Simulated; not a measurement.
# What PBE and PBE0 cost for VSe2

VSe2 has 3 atoms, and is taken here as neutral and with spin multiplicity 2. A run at the PBE0-D4/def2-TZVP level (141 basis functions) needed 50 s, on 2 threads of an AMD EPYC 7R43 (Zen 3), building on an earlier run. Every run below took under five minutes.

Neighbour distances: Se–Se 2.37 Å, V–Se 2.36 Å. Single points, computed with an electronic-structure code. Settings: def2-TZVP (141 functions); unrestricted; no search from other starts; started from an earlier run. Hardware for each run: 2 threads of an AMD EPYC 7R43 (Zen 3).
- PBE-D4 (also forces): 24 s; energy −5746.18126 hartree, dipole 4.00 D
- r²SCAN-D4: 56 s; energy −5747.06448 hartree
- PBE0-D4: 50 s; energy −5746.33312 hartree
- r²SCAN0-D4: 87 s; energy −5747.01119 hartree
- ωB97X-V: 2.5 min; energy −5746.51375 hartree

No ratio to PBE-D4 is drawn for the higher levels, since the runs differ in settings. ⟨S²⟩ of the unrestricted determinant reaches 1.77, against 0.75 for a pure spin state.

The PBE0-D4 run was launched with `dft run in.yaml --threads 2 --pin off --events-out ev --progress --plain --max-ram 4352MiB`.

Times are wall-clock times, each measured once on a host shared with other jobs, which makes it rough. The times of the program are those of a development build of December 2026. Results belong to these settings; their convergence is not shown here.
